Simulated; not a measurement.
# InSi3H9 at 11 levels of theory: results, times and hardware

InSi3H9 (SMILES [SiH3][In]([SiH3])[SiH3]) has 13 atoms, and is taken here as neutral and with spin multiplicity 1. A run at the CCSD(T)/def2-TZVPP level (302 basis functions) finished in 15 s, on one NVIDIA H100 GPU and 2 threads of an AMD EPYC 7R13 (Zen 3). Every run below took under a minute.

Neighbour distances: In–Si 2.58 Å, Si–H 1.49 Å. Single points, computed with an electronic-structure code. Settings: core potential. Each one ran with one NVIDIA H100 GPU and 2 threads of an AMD EPYC 7R13 (Zen 3).

| Method | Basis | Energy (hartree) | Correlation energy (hartree) | HOMO–LUMO gap (eV) | Dipole (D) | Wall time | Notes |
| --- | --- | --- | --- | --- | --- | --- | --- |
| BLYP-D4 | def2-TZVPP (302 functions) | −1063.98520 | – | 2.78 | – | 6.0 s |  |
| revPBE-D4 | def2-TZVPP (302 functions) | −1063.93361 | – | 2.93 | – | 7.0 s |  |
| B97M-V | def2-TZVPP (302 functions) | −1063.81758 | – | 3.08 | – | 6.5 s |  |
| r²SCAN-D4 | def2-TZVPP (302 functions) | −1064.02604 | – | 3.21 | 0.18 | 6.0 s | also forces |
| CAM-B3LYP-D4 | def2-TZVPP (302 functions) | −1064.03524 | – | 6.55 | – | 7.0 s |  |
| HSE06-D4 | def2-TZVPP (302 functions) | −1063.65136 | – | 3.77 | – | 6.5 s |  |
| PBE0-D4 | def2-TZVPP (302 functions) | −1063.67424 | – | 4.51 | – | 6.5 s |  |
| PBE-QIDH | def2-TZVPP (302 functions) | −1063.20182 | – | – | – | 8.5 s | 19 frozen orbitals |
| MP2 | def2-QZVPP (562 functions) | −1062.19076 | −0.89339 | – | – | 8.6 s | 19 frozen orbitals |
| RPA@PBE | def2-TZVPP (302 functions) | −1062.41470 | −1.21744 | – | – | 8.0 s | 19 frozen orbitals |
| CCSD(T) | def2-TZVPP (302 functions) | −1062.03904 | −0.76945 | – | – | 15 s | 19 frozen orbitals |

No ratio to BLYP-D4/def2-TZVPP is drawn for the higher levels, because of different settings or a GPU on a shared host.

The CCSD(T)/def2-TZVPP run was launched with `dft run in.yaml --threads 2 --pin off --events-out ev --progress --plain --max-ram 32768MiB --backend cuda --devices 0, --max-vram 18GiB`.

Each time is the wall time of a single run on a shared host, where other jobs can slow it. Other jobs may have used the GPU too. The program was a development build of December 2026, and later builds may differ in speed. Unless noted, its times include a search for a lower state from other starts. The results hold for the settings shown, and need not be converged.
